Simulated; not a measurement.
What PBE and CCSD(T) cost for H2TeCl2

H2TeCl2 has 5 atoms, and is taken here as neutral and with spin multiplicity 1. A run at the CCSD(T)/def2-TZVPPD level (195 basis functions) took 18 s, on 4 threads of an Intel Xeon 6975P-C (Granite Rapids). Every run below took under a minute.

Neighbour distances: Te–Cl 2.87 Å, Cl–Cl 2.06 Å, Te–H 1.66 Å. Single points, run with an electronic-structure code. Settings: def2-TZVPPD (195 functions); core potential. Each run used 4 threads of an Intel Xeon 6975P-C (Granite Rapids).

Method     Energy (hartree)  Correlation energy (hartree)  HOMO–LUMO gap (eV)  Wall time  Notes
PBE-D4     −1189.24046       –                             –                   0.80 s
r²SCAN-D4  −1189.65625       –                             –                   1.5 s
B3LYP-D4   −1189.74262       –                             –                   1.2 s
PBE0-D4    −1189.32113       –                             4.87                1.1 s
ωB97M-V    −1189.52200       –                             –                   3.1 s
CCSD(T)    −1188.05144       −0.92939                      –                   18 s       14 frozen orbitals

With matching settings and hardware, ωB97M-V took about 2.0 times as long as r²SCAN-D4, and CCSD(T) about 12 times.

The CCSD(T) run was launched with:
    dft run in.yaml --threads 4 --pin off --events-out ev --progress --plain --max-ram 9574MiB

Times are wall-clock times, each measured once on a shared host, where other jobs can slow it. The times of the program are those of a development build of December 2026. Unless noted, its times include a search for a lower state from other starts. The results hold for the settings shown, and need not be converged.
